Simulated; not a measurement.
# The cost of calculations on Ba2Nb5O9

The system is a crystal of composition Ba2Nb5O9. A relaxation of cell and atoms at the r²SCAN level (16 atoms, 8×8×4 k mesh) needed 10 min, on 1 thread of an Arm Neoverse V2.

Starting cell: 16 atoms, space group P4/mmm, edges of 4.212, 4.212 and 12.337 Å, angles of 90°, 13.68 Å³ per atom. Relaxations of cell and atoms, computed with an electronic-structure code. Settings: an 8×8×4 k mesh; no spin polarisation.

| Method | Basis | Relaxed volume (Å³/atom) | Gap (eV) | Wall time | Hardware |
| --- | --- | --- | --- | --- | --- |
| PBE | PAW, 420 eV | 13.57 | none | 3.0 min | 1 thread, Intel Xeon 6975P-C (Granite Rapids) |
| r²SCAN | PAW, 500 eV | 13.37 | none | 10 min | 1 thread, Arm Neoverse V2 |

No cost ratio is given, since the runs differ in hardware and settings.

The r²SCAN run was launched with `dft run input.yaml --threads 1 --pin off --max-ram 2560MiB --backend cpu --events-out ev --progress --plain --runs-dir out`.

Times are wall-clock times, each measured once on a host shared with other jobs, which makes it rough. The program was a development build of December 2026, and later builds may differ in speed. The results hold for the settings shown, and need not be converged.
